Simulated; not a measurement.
CH5FOSi2: results and run times by method

CH5FOSi2 has 10 atoms, and is taken here as neutral and with spin multiplicity 1. A run at the CCSD(T)/def2-TZVPP level (247 basis functions) needed 92 s, on 4 threads of an Arm Neoverse V2.

Neighbour distances include: Si–Si 2.47 Å, Si–F 1.59 Å, Si–O 1.66 to 1.68 Å, Si–C 1.87 to 1.89 Å. Single points, computed with an electronic-structure code. Hardware for each run: 4 threads of an Arm Neoverse V2.

Method     Basis                       Energy (hartree)  Correlation energy (hartree)  HOMO–LUMO gap (eV)  Dipole (D)  Wall time  Notes
PBE-D4     def2-TZVPP (247 functions)  −794.90742        –                             6.08                2.08        1.9 s      also forces
r²SCAN-D4  def2-TZVPP (247 functions)  −795.28697        –                             6.75                2.13        3.8 s      also forces
PBE0-D4    def2-TZVPP (247 functions)  −794.97322        –                             8.20                –           2.1 s
ωB97M-V    def2-TZVPP (247 functions)  −795.33167        –                             12.06               2.18        8.5 s      also forces
ωB97X-V    def2-TZVPP (247 functions)  −795.27664        –                             12.55               –           6.0 s
B2PLYP     def2-TZVPP (247 functions)  −795.06113        –                             –                   –           3.9 s      13 frozen orbitals
MP2        def2-QZVPP (461 functions)  −794.21853        −0.96161                      –                   –           14 s       13 frozen orbitals
CCSD(T)    def2-TZVPP (247 functions)  −794.18264        −0.95491                      –                   –           92 s       13 frozen orbitals

On like hardware and at like settings, r²SCAN-D4/def2-TZVPP took about 1.9 times as long as PBE-D4/def2-TZVPP, and ωB97M-V/def2-TZVPP about 4.4 times. No ratio to PBE-D4/def2-TZVPP is drawn for the other higher levels, since the runs differ in settings.

The CCSD(T)/def2-TZVPP run was launched with:
    dft run in.yaml --threads 4 --pin off --events-out ev --progress --plain --max-ram 10444MiB

Each time is the wall time of a single run on a shared host, where other jobs can slow it. The times of the program are those of a development build of December 2026. Unless noted, its times include a search for a lower state from other starts. Results belong to these settings; their convergence is not shown here.
